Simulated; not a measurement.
# C6H12O2 at 11 levels of theory: results, times and hardware

C6H12O2 (SMILES COC(=O)C(C)(C)C) has 20 atoms, and is taken here as neutral and with spin multiplicity 1. A run at the CCSD(T)/def2-TZVPP level (416 basis functions) needed 18 s, on one NVIDIA H100 GPU and 2 threads of an AMD EPYC 7R13 (Zen 3). Every run below took under a minute.

Neighbour distances: C–O 1.20 to 1.42 Å, C–C 1.52 to 1.53 Å, C–H 1.09 Å. Single points, run with an electronic-structure code. Each run used one NVIDIA H100 GPU and 2 threads of an AMD EPYC 7R13 (Zen 3).

| Method | Basis | Energy (hartree) | Correlation energy (hartree) | HOMO–LUMO gap (eV) | Dipole (D) | Wall time | Notes |
| --- | --- | --- | --- | --- | --- | --- | --- |
| LDA | def2-TZVPP (416 functions) | −383.19431 | – | 5.36 | – | 2.5 s |  |
| revPBE-D4 | def2-TZVPP (416 functions) | −386.41113 | – | 5.45 | – | 2.8 s |  |
| B97M-V | def2-TZVPP (416 functions) | −386.44835 | – | 6.27 | – | 3.7 s |  |
| r²SCAN-D4 | def2-TZVPP (416 functions) | −386.26947 | – | 6.00 | 1.84 | 3.4 s | also forces |
| CAM-B3LYP-D4 | def2-TZVPP (416 functions) | −386.31398 | – | 10.90 | – | 3.1 s |  |
| HSE06-D4 | def2-TZVPP (416 functions) | −386.02382 | – | 7.41 | – | 2.6 s |  |
| PBE0-D4 | def2-TZVPP (416 functions) | −386.04627 | – | 8.21 | – | 2.7 s |  |
| PBE-QIDH | def2-TZVPP (416 functions) | −385.98194 | – | – | – | 3.1 s | 8 frozen orbitals |
| MP2 | x2c-TZVPPall (416 functions) | −385.93434 | −1.65090 | – | – | 4.3 s | no frozen orbitals; no search from other starts; also forces |
| RPA@PBE | def2-TZVPP (416 functions) | −386.42737 | −2.42296 | – | – | 5.5 s | 8 frozen orbitals |
| CCSD(T) | def2-TZVPP (416 functions) | −385.70982 | −1.61783 | – | – | 18 s | 8 frozen orbitals |

No ratio to LDA/def2-TZVPP is drawn for the higher levels, because of different settings or a GPU on a shared host.

The CCSD(T)/def2-TZVPP run was launched with `dft run in.yaml --threads 2 --pin off --events-out ev --progress --plain --max-ram 20480MiB --backend cuda --devices 0, --max-vram 18GiB`.

Each time is the wall time of a single run on a shared host, where other jobs can slow it. Other jobs may have used the GPU too. The times of the program are those of a development build of December 2026. Unless noted, its times include a search for a lower state from other starts. The results hold for the settings shown, and need not be converged.
